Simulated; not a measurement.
# CHClF: results and run times by method

CHClF has 4 atoms, and is taken here with a charge of +1 and with spin multiplicity 1. A run at the CCSD(T)/def2-TZVPP level (118 basis functions) took 5.5 s, on 2 threads of an Arm Neoverse V2.

Neighbour distances: C–Cl 1.55 Å, F–H 0.93 Å. No bond of normal length joins HF and CCl, which come within 2.10 Å. Single points, computed with an electronic-structure code. Settings: def2-TZVPP (118 functions). Each one ran with 2 threads of an Arm Neoverse V2.
- PBE-D4: 0.60 s; energy −598.02400 hartree
- r²SCAN-D4: 1.4 s; energy −598.25089 hartree
- B3LYP-D4: 0.75 s; energy −598.36450 hartree
- PBE0-D4: 0.70 s; energy −598.04938 hartree, HOMO–LUMO gap 6.08 eV
- ωB97M-V: 2.5 s; energy −598.28921 hartree
- CCSD(T) (7 frozen orbitals): 5.5 s; energy −597.63371 hartree, correlation energy −0.62714 hartree

With matching settings and hardware, ωB97M-V took about 1.9 times as long as r²SCAN-D4, and CCSD(T) about 4.1 times. No ratio to r²SCAN-D4 is drawn for B3LYP-D4 or PBE0-D4, because of a very short run.

The CCSD(T) run was launched with `dft run in.yaml --threads 2 --pin off --events-out ev --progress --plain --max-ram 4352MiB`.

Times are wall-clock times, each measured once on a host shared with other jobs, which makes it rough. The times of the program are those of a development build of December 2026. Unless noted, its times include a search for a lower state from other starts. The results hold for the settings shown, and need not be converged.
